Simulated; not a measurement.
CH2F2N2: results and run times by method

CH2F2N2 (SMILES FC1(F)NN1) has 7 atoms, and is taken here as neutral and with spin multiplicity 1. A run at the r²SCAN-D4/def2-SVP level (80 basis functions) finished in 4.5 s, on 1 thread of an AMD EPYC (Zen 3).

Neighbour distances: C–F 1.34 Å, N–N 1.47 Å, C–N 1.39 Å, N–H 1.02 Å. Single points, run with an electronic-structure code. Each one ran with 1 thread of an AMD EPYC (Zen 3).

Method     Basis                    Energy (hartree)  Wall time  Notes
r²SCAN-D4  def2-SVP (80 functions)  −347.99569        4.5 s      no search from other starts
HF         STO-3G (27 functions)    −342.04072        0.52 s

No ratio is drawn from the two times, since the runs differ in settings.

The r²SCAN-D4/def2-SVP run was launched with:
    dft run input.yaml --threads 1 --pin off --max-ram 2610MiB --events-out events.jsonl --progress --plain --runs-dir runs

Times are wall-clock times, each measured once on a shared host, where other jobs can slow it. The times of the program are those of a development build of December 2026. Unless noted, its times include a search for a lower state from other starts. The results hold for the settings shown, and need not be converged.
